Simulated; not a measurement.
# The cost of calculations on C5H4ClNSi

C5H4ClNSi (SMILES N#CC1=CC=C(Cl)[SiH2]1) has 12 atoms, and is taken here as neutral and with spin multiplicity 1. A run at the r²SCAN-D4/def2-SVP level (140 basis functions) finished in 11 s, on 2 threads of an Intel Xeon at 2.5 GHz (Skylake/Cascade Lake). Every run below took under a minute.

Neighbour distances include: C–Cl 1.71 Å, Si–C 1.90 to 1.91 Å, C–N 1.15 Å, C–C 1.34 to 1.44 Å. Single points, run with an electronic-structure code. Each one ran with 2 threads of an Intel Xeon at 2.5 GHz (Skylake/Cascade Lake).

| Method | Basis | Energy (hartree) | HOMO–LUMO gap (eV) | Wall time | Notes |
| --- | --- | --- | --- | --- | --- |
| r²SCAN-D4 | def2-SVP (140 functions) | −996.71260 | 2.79 | 11 s | no search from other starts |
| HF | STO-3G (52 functions) | −983.21897 | – | 3.3 s |  |

No cost ratio is given, since the runs differ in settings. A busy host probably lengthened the run of HF/STO-3G.

The r²SCAN-D4/def2-SVP run was launched with `dft run input.yaml --threads 2 --pin off --max-ram 5220MiB --events-out events.jsonl --progress --plain --runs-dir runs`.

Each time is the wall time of a single run on a host shared with other jobs, which makes it rough. The times of the program are those of a development build of December 2026. Unless noted, its times include a search for a lower state from other starts. The results hold for the settings shown, and need not be converged.
